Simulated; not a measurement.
# Timings for Al2H4Se: PBE, CCSD(T) and more

Al2H4Se has 7 atoms, and is taken here as neutral and with spin multiplicity 1. A run at the CCSD(T)/def2-TZVPP level (188 basis functions) needed 59 s, on 2 threads of an Arm Neoverse V1. Every run below took under a minute.

Neighbour distances: Al–Se 2.61 Å, Al–Al 2.69 Å, Se–H 1.48 Å, Al–H 1.61 Å. Single points, run with an electronic-structure code. Settings: def2-TZVPP (188 functions). Each one ran with 2 threads of an Arm Neoverse V1.

| Method | Energy (hartree) | Correlation energy (hartree) | HOMO–LUMO gap (eV) | Wall time | Notes |
| --- | --- | --- | --- | --- | --- |
| PBE-D4 | −2888.12937 | – | – | 2.4 s |  |
| r²SCAN-D4 | −2888.68925 | – | – | 5.5 s |  |
| B3LYP-D4 | −2888.85707 | – | – | 3.5 s |  |
| PBE0-D4 | −2888.24992 | – | 2.91 | 3.7 s |  |
| ωB97M-V | −2888.57427 | – | – | 13 s |  |
| CCSD(T) | −2886.44585 | −0.50023 | – | 59 s | 19 frozen orbitals |

With matching settings and hardware, r²SCAN-D4 took about 2.3 times as long as PBE-D4, ωB97M-V about 5.3 times and CCSD(T) about 25 times.

The CCSD(T) run was launched with `dft run in.yaml --threads 2 --pin off --events-out ev --progress --plain --max-ram 4352MiB`.

Times are wall-clock times, each measured once on a host shared with other jobs, which makes it rough. The times of the program are those of a development build of December 2026. Unless noted, its times include a search for a lower state from other starts. The results hold for the settings shown, and need not be converged.
